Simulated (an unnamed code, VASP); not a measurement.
# Timings for AlP: PBE, G₀W₀@PBE and more

The system is a crystal of composition AlP. A run at the G₀W₀@PBE level (4 atoms, 6×6×2 k mesh) took 13 s in the unnamed code, on one NVIDIA H100 GPU and 2 threads of an AMD EPYC 7R13 (Zen 3).

Cell: 4 atoms, space group P6_3mc, edges of 3.867, 3.867 and 6.352 Å, angles of 90°, 90° and 120°, 20.56 Å³ per atom. Single points, computed with the unnamed code. Settings: no spin polarisation.

| Method | Basis | k mesh | Gap (eV) | Pressure (GPa) | Largest force (eV/Å) | Correlation energy (eV/atom) | Wall time | Hardware | Notes |
| --- | --- | --- | --- | --- | --- | --- | --- | --- | --- |
| PBE | PAW, 420 eV | 6×6×4 | 1.95 | 1.4 | 0.004 | – | 2.0 s | 4 threads, Arm Neoverse N1 | also forces, stress and fields on a grid |
| r²SCAN | PAW, 500 eV | 6×6×4 | 2.30 | 0.0 | 0.001 | – | 3.8 s | 2 threads, Arm Neoverse V2 | also forces and stress |
| HSE06 | PAW, 420 eV | 6×6×2 | 2.67 | −0.1 | 0.016 | – | 20 s | 4 threads, Arm Neoverse N1 | also forces, stress and fields on a grid |
| PBE0 | PAW, 420 eV | 6×6×4 | 3.35 | −0.3 | 0.008 | – | 49 s | 2 threads, AMD EPYC 9R45 (Zen 5) | also forces, stress and bands on a path |
| RPA@PBE | norm-conserving potentials, 599 eV | 6×6×2 | – | – | – | −6.138 | 5.1 min | 1 × NVIDIA H100 + 2 threads, AMD EPYC 7R13 (Zen 3) | response to 223 eV, extrapolated |
| G₀W₀@HSE06 | PAW, 420 eV | 6×6×2 | 3.12 | – | – | – | 31 s | 1 × NVIDIA H100 + 2 threads, AMD EPYC 7R13 (Zen 3) | 450 empty bands; screening to 180 eV; contour deformation |
| G₀W₀@PBE | PAW, 420 eV | 6×6×2 | 2.79 | – | – | – | 13 s | 1 × NVIDIA H100 + 2 threads, AMD EPYC 7R13 (Zen 3) | 450 empty bands; screening to 180 eV; contour deformation |
| G₀W₀@PBE0 | PAW, 420 eV | 6×6×2 | 3.31 | – | – | – | 30 s | 1 × NVIDIA H100 + 2 threads, AMD EPYC 7R13 (Zen 3) | 450 empty bands; screening to 180 eV; contour deformation |

No ratio to PBE is drawn for the higher levels, since the runs differ in hardware or settings. From PBE to PBE0 the gap goes from 1.95 to 3.35 eV. The 3.12 eV of G₀W₀@HSE06 is a quasiparticle gap; its starting point has 2.67 eV.

The cell is the same as above. Single points with forces and stress, computed with VASP 6.6.1. Settings: no spin polarisation.

| Method | Basis | k mesh | Gap (eV) | Pressure (GPa) | Largest force (eV/Å) | Hardware |
| --- | --- | --- | --- | --- | --- | --- |
| PBE | PAW (Al, P), 500 eV | 6×6×2 | 1.95 | 1.3 | 0.012 | 1 MPI rank, Intel Xeon Platinum 8375C (Ice Lake) |
| r²SCAN | PAW (Al, P), 520 eV | 6×6×4 | 2.30 | −0.3 | 0.003 | 1 MPI rank, AMD EPYC 9R45 (Zen 5) |
| HSE06 | PAW (Al, P), 520 eV | 6×6×2 | 2.66 | −0.4 | 0.016 | 1 MPI rank, AMD EPYC 9R45 (Zen 5) |

The starting cell is the same as above. Relaxation of cell and atoms, computed with the unnamed code. Settings: plane waves to 420 eV with PAW; a 6×6×4 k mesh; no spin polarisation. HSE06 took 83 s on 2 threads of an Arm Neoverse V1. Result: relaxed volume 20.54 Å³/atom, gap 2.66 eV.

Starting cell: 4 atoms, space group P6_3mc, edges of 3.888, 3.888 and 6.381 Å, angles of 90°, 90° and 120°, 20.88 Å³ per atom. Relaxations of cell and atoms, run with the unnamed code. Settings: a 12×12×4 k mesh; no spin polarisation. Hardware for each run: 2 threads of an AMD EPYC 9R45 (Zen 5).

| Method | Basis | Relaxed volume (Å³/atom) | Gap (eV) | Wall time |
| --- | --- | --- | --- | --- |
| LDA | PAW, 420 eV | 20.05 | 1.79 | 4.3 s |
| r²SCAN | PAW, 500 eV | 20.56 | 2.30 | 9.7 s |

No cost ratio is given, since the runs differ in settings.

The r²SCAN (unnamed code, relaxation) run was launched with `dft run input.yaml --threads 2 --pin off --max-ram 2211MiB --backend cpu --events-out ev --progress --plain --runs-dir out`.

Times are wall-clock times, each measured once on a host shared with other jobs, which makes it rough. Other jobs may have used the GPU too. The unnamed code was a development build of December 2026, and later builds may differ in speed. Gaps are read on the k mesh, which can miss the band edges. Results belong to these settings; their convergence is not shown here.
